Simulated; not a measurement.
# CNZn at 4 levels of theory: results, times and hardware

CNZn (SMILES [C-]#[N+][Zn]) has 3 atoms, and is taken here as neutral and with spin multiplicity 2. A geometry optimisation at the B2PLYP/def2-TZVPP level (126 basis functions) finished in 51 s, on 2 threads of an Arm Neoverse V2. Every run below took under a minute.

Neighbour distances at the start: Zn–N 1.88 Å, C–N 1.17 Å. Geometry optimisations, computed with an electronic-structure code. Settings: def2-TZVPP (126 functions); unrestricted. Each run used 2 threads of an Arm Neoverse V2.

| Method | Energy (hartree) | Dipole (D) | Wall time | Notes |
| --- | --- | --- | --- | --- |
| PBE-D4 | −1871.84906 | 4.17 | 15 s |  |
| r²SCAN-D4 | −1872.15799 | 4.39 | 25 s |  |
| B3LYP-D4 | −1872.28290 | 4.61 | 13 s |  |
| B2PLYP | −1871.88036 | – | 51 s | 11 frozen orbitals |

No ratio to PBE-D4 is drawn for r²SCAN-D4, B3LYP-D4 or B2PLYP, because of possibly different numbers of steps.

The B2PLYP run was launched with `dft run input.yaml --threads 2 --pin off --max-ram 5120MiB --backend cpu --events-out ev --progress --plain --runs-dir out`.

Times are wall-clock times, each measured once on a shared host, where other jobs can slow it. The times of the program are those of a development build of December 2026. Unless noted, its times include a search for a lower state from other starts. The results hold for the settings shown, and need not be converged.
